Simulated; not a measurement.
# Timings for N2H6: PBE, CCSD(T) and more

N2H6 (SMILES N.N) has 8 atoms, and is taken here as neutral and with spin multiplicity 1. A run at the CCSD(T)/def2-TZVPPD level (176 basis functions) needed 22 s, on 2 threads of an Arm Neoverse V2.

Neighbour distances: N–H 1.01 to 1.02 Å. No bond of normal length joins NH3 and NH3, which come within 2.22 Å. Single points, computed with an electronic-structure code. Each run used 2 threads of an Arm Neoverse V2.

| Method | Basis | Energy (hartree) | Correlation energy (hartree) | HOMO–LUMO gap (eV) | Wall time | Notes |
| --- | --- | --- | --- | --- | --- | --- |
| BLYP-D4 | def2-TZVPPD (176 functions) | −113.13376 | – | – | 1.3 s |  |
| PBE-D4 | def2-TZVPPD (176 functions) | −113.03202 | – | – | 0.95 s |  |
| B97M-V | def2-TZVPPD (176 functions) | −113.15135 | – | – | 3.7 s |  |
| r²SCAN-D4 | def2-TZVPPD (176 functions) | −113.10497 | – | – | 1.9 s |  |
| HF | STO-3G (16 functions) | −110.91328 | – | – | 0.05 s |  |
| B3LYP-D4 | def2-TZVPPD (176 functions) | −113.18716 | – | – | 1.5 s |  |
| HSE06-D4 | def2-TZVPPD (176 functions) | −113.03427 | – | – | 1.6 s |  |
| PBE0-D4 | def2-TZVPPD (176 functions) | −113.04076 | – | 7.13 | 1.4 s |  |
| B2PLYP | def2-TZVPPD (176 functions) | −113.08159 | – | – | 2.5 s | 2 frozen orbitals |
| MP2 | def2-QZVPPD (324 functions) | −112.95767 | −0.50649 | – | 8.0 s | 2 frozen orbitals |
| CCSD(T) | def2-TZVPPD (176 functions) | −112.96215 | −0.51613 | – | 22 s | 2 frozen orbitals |

On like hardware and at like settings, PBE0-D4/def2-TZVPPD took about as long as BLYP-D4/def2-TZVPPD, B2PLYP/def2-TZVPPD about 1.9 times as long and CCSD(T)/def2-TZVPPD about 17 times as long. No ratio to BLYP-D4/def2-TZVPPD is drawn for MP2/def2-QZVPPD, since the runs differ in settings.

Neighbour distances at the start: N–H 1.03 Å. No bond of normal length joins NH3 and NH3, which come within 1.95 Å. Geometry optimisations, run with an electronic-structure code.

| Method | Basis | Energy (hartree) | Dipole (D) | Wall time | Hardware | Notes |
| --- | --- | --- | --- | --- | --- | --- |
| PBE-D4 | def2-SVP (58 functions) | −112.87780 | 0.01 | 3.8 s | 2 threads, virtual AMD Turin (Zen 5) |  |
| r²SCAN-D4 | def2-TZVPP (146 functions) | −113.10307 | 0.12 | 24 s | 4 threads, Intel Xeon at 2.5 GHz (Skylake/Cascade Lake) |  |
| B3LYP-D4 | def2-TZVPP (146 functions) | −113.18447 | 1.96 | 90 s | 4 threads, Intel Xeon at 2.5 GHz (Skylake/Cascade Lake) |  |
| B2PLYP | def2-TZVPP (146 functions) | −113.07816 | – | 2.3 min | 4 threads, Arm Neoverse N1 | 2 frozen orbitals |

No ratio to PBE-D4/def2-SVP is drawn for r²SCAN-D4/def2-TZVPP, B3LYP-D4/def2-TZVPP or B2PLYP/def2-TZVPP, since the runs differ in hardware and settings.

Neighbour distances at the start: N–H 1.01 to 1.02 Å. No bond of normal length joins NH3 and NH3, which come within 2.24 Å. Geometry optimisations, computed with an electronic-structure code.

| Method | Basis | Energy (hartree) | Correlation energy (hartree) | Wall time | Hardware | Notes |
| --- | --- | --- | --- | --- | --- | --- |
| MP2 | def2-TZVPP (146 functions) | −112.91719 | −0.47221 | 48 s | 2 threads, Arm Neoverse V2 | 2 frozen orbitals |
| CCSD(T) | cc-pV(T+d)Z | −112.95254 | −0.51390 | 43 min | 4 threads, Intel Xeon at 2.5 GHz (Skylake/Cascade Lake) | 2 frozen orbitals |

No ratio is drawn from the two times, since the runs differ in hardware and settings.

The CCSD(T)/def2-TZVPPD run was launched with `dft run in.yaml --threads 2 --pin off --events-out ev --progress --plain --max-ram 5222MiB`.

Times are wall-clock times, each measured once on a shared host, where other jobs can slow it. The program was a development build of December 2026, and later builds may differ in speed. Unless noted, its times include a search for a lower state from other starts. The results hold for the settings shown, and need not be converged.
